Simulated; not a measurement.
# What PBEsol and HSE06 cost for Zr35N48

The system is a supercell of composition Zr35N48 with a charge of −4 per cell. A run at the HSE06 level (83 atoms, 1×1×1 k mesh) needed 14 s, on one NVIDIA H100 GPU and 4 threads of an AMD EPYC 7R13 (Zen 3). Every run below took under a minute.

Cell: 83 atoms, edges of 9.660, 9.799 and 10.770 Å, angles of 90°, 12.28 Å³ per atom. Single points with forces, run with an electronic-structure code. Settings: plane waves to 420 eV with PAW (an earlier set); no spin polarisation. Hardware for each run: one NVIDIA H100 GPU and 4 threads of an AMD EPYC 7R13 (Zen 3).

| Method | k mesh | Gap (eV) | Largest force (eV/Å) | Wall time |
| --- | --- | --- | --- | --- |
| PBEsol | 1×1×1 shifted | 1.25 | 0.302 | 3.1 s |
| HSE06 | 1×1×1 | 1.98 | 0.313 | 14 s |

No cost ratio is given, since the runs differ in settings.

Times are wall-clock times, each measured once on a shared host, where other jobs can slow it. Other jobs may have used the GPU too. The times of the program are those of a development build of December 2026. Gaps lie between the cell's highest filled and lowest empty level on the k mesh. Results belong to these settings; their convergence is not shown here.
